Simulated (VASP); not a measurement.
# C8SeO15 at 2 levels of theory: results, times and hardware

The system is a supercell of composition C8SeO15. A run at the r²SCAN level (24 atoms, 3×3×3 k mesh) needed 21 min in VASP, with 4 MPI ranks on an Intel Xeon 6975P-C (Granite Rapids).

Cell: 24 atoms, edges of 6.735, 12.331 and 11.622 Å, angles of 32.5°, 79.6° and 68°, 19.27 Å³ per atom. Single points with forces and stress, computed with VASP 6.6.1. Settings: a 3×3×3 k mesh; no spin polarisation.
- PBE (plane waves to 520 eV with PAW (C, O, Se)): 26 min with 1 MPI rank on an AMD EPYC (Zen 3); gap 4.60 eV, pressure 1.5 GPa, largest force 0.729 eV/Å
- r²SCAN (plane waves to 580 eV with PAW (C, O, Se); also field gradients): 21 min with 4 MPI ranks on an Intel Xeon 6975P-C (Granite Rapids); gap 5.11 eV, pressure −1.0 GPa, largest force 0.331 eV/Å

No ratio is drawn from the two times, since the runs differ in hardware and settings. The time of r²SCAN includes a first step with PBE, which took 3.9 min.

Each step of the r²SCAN run was launched with `mpirun -np 4 vasp_std > vasp.out`.

Times are wall-clock times, each measured once on a shared host, where other jobs can slow it. Gaps lie between the cell's highest filled and lowest empty level on the k mesh. Results belong to these settings; their convergence is not shown here.
